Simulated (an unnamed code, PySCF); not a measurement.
How long does CCSD(T) take for C2H8FNSi2?

C2H8FNSi2 (SMILES F[SiH]1CC[SiH2]N1) has 14 atoms, and is taken here as neutral and with spin multiplicity 1. A run at the CCSD(T)/def2-SVP level (132 basis functions) took 14 s in the unnamed code, on 4 threads of an Arm Neoverse V1.

Neighbour distances include: Si–F 1.65 Å, Si–N 1.74 to 1.76 Å, Si–C 1.89 to 1.91 Å, C–C 1.55 Å. Single points, run with the unnamed code. Each run used 4 threads of an Arm Neoverse V1.

Method   Basis                       Energy (hartree)  Correlation energy (hartree)  Wall time  Notes
MP2      def2-TZVPP (320 functions)  −813.45379        −1.04289                      6.6 s      14 frozen orbitals
CCSD(T)  def2-SVP (132 functions)    −812.82427        −0.90742                      14 s       14 frozen orbitals

No cost ratio is given, since the runs differ in settings.

Another geometry was used too. Neighbour distances include: Si–F 1.62 Å, Si–N 1.72 to 1.74 Å, Si–C 1.89 to 1.90 Å, C–C 1.54 Å. NMR calculation with field gradients, computed with PySCF 2.14.0 (with in-house routines). Settings: pcSseg-1 (156 functions); density fitting; mPW1PW91. Result: mean C shielding 178.1 ppm, mean H shielding 29.27 ppm, HOMO–LUMO gap 8.35 eV.

Neighbour distances include: Si–F 1.62 Å, Si–N 1.72 to 1.74 Å, Si–C 1.89 to 1.90 Å, C–C 1.54 Å. Single point, run with the unnamed code. Settings: def2-SVP (132 functions); no search from other starts. r²SCAN-D4 took 1.8 s on 4 threads of an Arm Neoverse V1. Result: energy −814.19827 hartree.

The CCSD(T)/def2-SVP run was launched with:
    dft run input.yaml --threads 4 --pin off --max-ram 7830MiB --events-out events.jsonl --progress --plain --runs-dir runs

Each time is the wall time of a single run on a shared host, where other jobs can slow it. The times of the unnamed code are those of a development build of December 2026. Unless noted, its times include a search for a lower state from other starts. The results hold for the settings shown, and need not be converged.
